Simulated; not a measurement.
# The cost of calculations on GeHI3

GeHI3 (SMILES [I][GeH]([I])[I]) has 5 atoms, and is taken here as neutral and with spin multiplicity 3, which need not be its ground state. A run at the CCSD(T)/def2-SVP level (115 basis functions) needed 2.1 min, on 2 threads of an Arm Neoverse V2. Every run below took under five minutes.

Neighbour distances: Ge–I 2.55 to 2.95 Å, Ge–H 1.64 Å. Single points, computed with an electronic-structure code. Settings: unrestricted; core potential. Each run used 2 threads of an Arm Neoverse V2.
- MP2 (def2-TZVPP, 212 functions; 21 frozen orbitals): 20 s; energy −2967.67829 hartree, correlation energy −1.71312 hartree
- CCSD(T) (def2-SVP, 115 functions; 21 frozen orbitals): 2.1 min; energy −2966.27093 hartree, correlation energy −0.60260 hartree

No cost ratio is given, since the runs differ in settings.

Another geometry was used too. Neighbour distances: Ge–I 2.51 Å, Ge–H 1.53 Å. Single point, run with an electronic-structure code. Settings: def2-TZVPD (240 functions); unrestricted; core potential. PBE0 took 2.0 min on 2 threads of an Arm Neoverse V2. Result: energy −2970.50401 hartree.

The CCSD(T)/def2-SVP run was launched with `dft run input.yaml --threads 2 --pin off --max-ram 5220MiB --events-out events.jsonl --progress --plain --runs-dir runs`.

Each time is the wall time of a single run on a shared host, where other jobs can slow it. The times of the program are those of a development build of December 2026. Unless noted, its times include a search for a lower state from other starts. Results belong to these settings; their convergence is not shown here.
